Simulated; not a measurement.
# PbSn2Se3: results and run times by method

The system is a crystal of composition PbSn2Se3. A run at the r²SCAN level (12 atoms, 8×8×4 k mesh) took 8.8 min, on 4 threads of an Intel Xeon Platinum 8488C (Sapphire Rapids). Every run below took under ten minutes.

Cell: 12 atoms, space group Cm, edges of 7.795, 7.795 and 12.939 Å, angles of 121.5°, 121.5° and 31.9°, 29.02 Å³ per atom. Single points, computed with an electronic-structure code. Settings: an 8×8×4 k mesh; no spin polarisation. Each run used 4 threads of an Intel Xeon Platinum 8488C (Sapphire Rapids).

| Method | Basis | Gap (eV) | Pressure (GPa) | Largest force (eV/Å) | Wall time | Notes |
| --- | --- | --- | --- | --- | --- | --- |
| PBE | PAW, 420 eV | 0.81 | – | – | 78 s | started from an earlier run; also analysis of states |
| PBEsol | PAW, 420 eV | 0.76 | −2.7 | 0.111 | 5.6 min | also forces, stress, bands on a path, DOS, populations and fields on a grid |
| r²SCAN | PAW, 500 eV | 0.98 | −1.1 | 0.233 | 8.8 min | also forces, stress, bands on a path, DOS, populations and fields on a grid |

No ratio to PBE is drawn for r²SCAN, since the runs differ in settings.

The r²SCAN run was launched with `dft run input.yaml --threads 4 --pin off --max-ram 8192MiB --backend cpu --events-out ev --progress --plain --runs-dir out`.

Each time is the wall time of a single run on a host shared with other jobs, which makes it rough. The program was a development build of December 2026, and later builds may differ in speed. Gaps are read on the k mesh, which can miss the band edges. The results hold for the settings shown, and need not be converged.
